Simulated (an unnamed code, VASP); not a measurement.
# How long does r²SCAN take for Tl2GeSe4?

The system is a periodic cell of composition Tl2GeSe4. A run at the r²SCAN+rVV10 level (7 atoms, 6×6×4 k mesh) needed 31 min in VASP, with 1 MPI rank on an Intel Xeon.

Starting cell: 7 atoms, space group P1, edges of 7.190, 7.173 and 7.069 Å, angles of 114°, 113.9° and 33°, 25.68 Å³ per atom. Relaxation of cell and atoms, run with the unnamed code. Further output: fields on a grid. Settings: plane waves to 420 eV with PAW; a 4×4×4 k mesh; no spin polarisation; PBEsol. Result: relaxed volume 24.98 Å³/atom, no gap.

Another cell: 7 atoms, space group C2/m, edges of 7.104, 7.104 and 6.941 Å, angles of 111.1°, 111.1° and 34°, 25.94 Å³ per atom. Single point with forces, stress and fields on a grid, computed with VASP 6.6.1. Settings: plane waves to 550 eV with PAW (Ge_d, Se, Tl_d); a 6×6×4 k mesh; no spin polarisation. r²SCAN+rVV10 took 31 min with 1 MPI rank on an Intel Xeon. Result: no gap, pressure 0.2 GPa, largest force 0.026 eV/Å.

The time of r²SCAN+rVV10 includes a first step with PBE, which took 7.2 min.

Each step of the r²SCAN+rVV10 run was launched with `mpirun -np 1 vasp_std > vasp.out`.

Times are wall-clock times, each measured once on a host shared with other jobs, which makes it rough. The unnamed code was a development build of December 2026. Results belong to these settings; their convergence is not shown here.
